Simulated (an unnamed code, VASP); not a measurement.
# Sr7Hf7BO24: results and run times by method

The system is a supercell of composition Sr7Hf7BO24. A run at the HSE06 level (39 atoms, 1×1×1 shifted k mesh) needed 32 s in the unnamed code, on one NVIDIA GB300 GPU and 8 threads of an Arm Neoverse V2.

Cell: 39 atoms, edges of 8.211 Å, angles of 90°, 14.20 Å³ per atom. Single points with forces, populations and analysis of states, run with the unnamed code. Settings: a 1×1×1 shifted k mesh; spin-polarised; symmetry off. Each one ran with one NVIDIA GB300 GPU and 8 threads of an Arm Neoverse V2.
- r²SCAN (plane waves to 500 eV with PAW): 8.7 s; gap 1.13 eV, largest force 0.296 eV/Å, net moment 1.00 μB
- HSE06 (plane waves to 420 eV with PAW): 32 s; gap 2.33 eV, largest force 1.544 eV/Å, net moment 1.00 μB

No ratio is drawn from the two times, since the runs differ in settings.

Cell: 39 atoms, edges of 8.211 Å, angles of 90°, 14.20 Å³ per atom. Its atoms' positions may differ from those above. Single point with forces, stress and populations, run with VASP 6.6.1. Settings: plane waves to 520 eV with PAW (B, Hf_pv, O, Sr_sv); a 1×1×1 shifted k mesh; spin-polarised; symmetry off; total moment held; PBEsol with 1 MPI rank on an Intel Xeon Platinum 8259CL (Cascade Lake). Result: pressure −3.2 GPa, largest force 0.429 eV/Å, net moment 1.00 μB.

The HSE06 run was launched with `dft run in.yaml --threads 8 --pin off --max-ram 118750MiB --runs-dir r --events-out ev --progress --plain --backend cuda --devices 0,`.

Each time is the wall time of a single run on a shared host, where other jobs can slow it. Other jobs may have used the GPU too. The times of the unnamed code are those of a development build of December 2026. With spin, its times can include a search for a lower state. Gaps lie between the cell's highest filled and lowest empty level on the k mesh. The 1×1×1 mesh is coarse, and a denser one would cost more. Results belong to these settings; their convergence is not shown here.
